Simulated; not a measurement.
# C32H18O8 at 2 levels of theory: results, times and hardware

C32H18O8 (SMILES c1coc(-c2ccc(-c3ccc(-c4ccc(-c5ccc(-c6ccc(-c7ccc(-c8ccco8)o7)o6)o5)o4)o3)o2)c1) has 58 atoms, and is taken here as neutral and with spin multiplicity 3, which need not be its ground state. A run at the PBE0-D4/def2-SVP level (650 basis functions) needed 26 s, on one NVIDIA H100 GPU and 2 threads of an AMD EPYC 7R13 (Zen 3). Every run below took under a minute.

Neighbour distances: C–O 1.36 to 1.37 Å, C–C 1.38 to 1.44 Å, C–H 1.09 to 1.10 Å. Single points, run with an electronic-structure code. Settings: def2-SVP (650 functions); unrestricted; no search from other starts; density fitting. Each one ran with one NVIDIA H100 GPU and 2 threads of an AMD EPYC 7R13 (Zen 3).

| Method | Energy (hartree) | Wall time | Notes |
| --- | --- | --- | --- |
| PBE-D4 | −1828.53154 | 14 s | started from an earlier run |
| PBE0-D4 | −1828.55210 | 26 s |  |

No ratio is drawn from the two times, since the runs differ in settings.

The PBE0-D4 run was launched with `dft run in.yaml --threads 2 --pin off --events-out ev --progress --plain --max-ram 32768MiB --backend cuda --devices 0, --max-vram 18GiB`.

Times are wall-clock times, each measured once on a host shared with other jobs, which makes it rough. Other jobs may have used the GPU too. The program was a development build of December 2026, and later builds may differ in speed. The results hold for the settings shown, and need not be converged.
